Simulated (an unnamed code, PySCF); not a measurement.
# Timings for C3H6B2O2: PBE, CCSD(T) and more

C3H6B2O2 (SMILES BOC1BOC=C1) has 13 atoms, and is taken here as neutral and with spin multiplicity 1.

Neighbour distances include: C–O 1.39 to 1.41 Å, B–O 1.34 to 1.36 Å, C–C 1.33 to 1.50 Å, B–C 1.60 Å. NMR calculations, computed with PySCF 2.14.0 (with in-house routines). Settings: pcSseg-1 (149 functions); density fitting. Each one ran with 1 thread of an Arm Neoverse V2.

| Method | Mean C shielding (ppm) | Mean H shielding (ppm) | HOMO–LUMO gap (eV) | Wall time |
| --- | --- | --- | --- | --- |
| KT3 | 68.3 | 25.86 | 4.11 | 18 s |
| PBE | 57.5 | 25.53 | 4.05 | 16 s |
| PBE0 | 62.3 | 25.69 | 6.24 | 10 s |
| mPW1PW91 | 61.6 | 25.77 | 6.26 | 10 s |
| ωB97X-D | 62.6 | 25.89 | 10.00 | 13 s |

On like hardware and at like settings, PBE0 took about 0.62 times as long as PBE. A ratio under one can come from fewer iterations or a quieter host.

Another geometry was used too. Neighbour distances include: C–O 1.40 to 1.43 Å, B–O 1.34 to 1.36 Å, C–C 1.34 to 1.51 Å, B–C 1.61 Å. Single points, run with the unnamed code. Each one ran with 2 threads of an Intel Xeon at 2.7 GHz.

| Method | Basis | Energy (hartree) | Correlation energy (hartree) | Notes |
| --- | --- | --- | --- | --- |
| MP2 | def2-TZVPP (301 functions) | −317.48470 | −1.13310 | 7 frozen orbitals |
| CCSD(T) | def2-SVP (128 functions) | −316.99045 | −1.00325 | 7 frozen orbitals |

Another geometry was used too. Neighbour distances include: C–O 1.38 to 1.41 Å, B–O 1.32 to 1.34 Å, C–C 1.33 to 1.51 Å, B–C 1.62 Å. Single point, computed with the unnamed code. Settings: def2-SVP (128 functions); no search from other starts. r²SCAN-D4 result: energy −317.67959 hartree.

The CCSD(T)/def2-SVP run was launched with `dft run input.yaml --threads 2 --pin off --max-ram 4350MiB --events-out events.jsonl --progress --plain --runs-dir runs`.

Each time is the wall time of a single run on a shared host, where other jobs can slow it. The results hold for the settings shown, and need not be converged.
